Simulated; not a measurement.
# The cost of calculations on WSi6

WSi6 has 7 atoms, and is taken here with a charge of +1 and with spin multiplicity 2. A run at the CCSD(T)/def2-SVP level (140 basis functions) took 69 s, on 4 threads of an Arm Neoverse V2, building on an earlier run. Every run below took under five minutes.

Neighbour distances: W–Si 2.34 to 2.60 Å, Si–Si 2.30 to 2.57 Å. Single points, computed with an electronic-structure code. Settings: unrestricted; no search from other starts; core potential; started from an earlier run. Each one ran with 4 threads of an Arm Neoverse V2.

| Method | Basis | Energy (hartree) | Correlation energy (hartree) | Wall time | Notes |
| --- | --- | --- | --- | --- | --- |
| PBE-D4 | def2-TZVP (262 functions) | −1802.99554 | – | 11 s | also forces |
| revPBE-D4 | def2-TZVP (262 functions) | −1803.56334 | – | 9.0 s |  |
| r²SCAN-D4 | def2-TZVP (262 functions) | −1803.65586 | – | 33 s |  |
| HF | def2-TZVP (262 functions) | −1799.60808 | – | 82 s |  |
| PBE0-D4 | def2-TZVP (262 functions) | −1803.05189 | – | 27 s |  |
| r²SCAN0-D4 | def2-TZVP (262 functions) | −1803.54687 | – | 2.0 min |  |
| MP2 | def2-TZVP (262 functions) | −1800.61526 | −1.00715 | 18 s | 30 frozen orbitals |
| CCSD(T) | def2-SVP (140 functions) | −1799.93208 | −0.95712 | 69 s | 30 frozen orbitals |

No ratio to PBE-D4/def2-TZVP is drawn for the higher levels, since the runs differ in settings. ⟨S²⟩ of the unrestricted determinant reaches 2.66, against 0.75 for a pure spin state. The T1 diagnostic reaches 0.094, so coupled cluster is less dependable here than usual.

The CCSD(T)/def2-SVP run was launched with `dft run in.yaml --threads 4 --pin off --events-out ev --progress --plain --max-ram 4787MiB`.

Each time is the wall time of a single run on a shared host, where other jobs can slow it. The program was a development build of December 2026, and later builds may differ in speed. The results hold for the settings shown, and need not be converged.
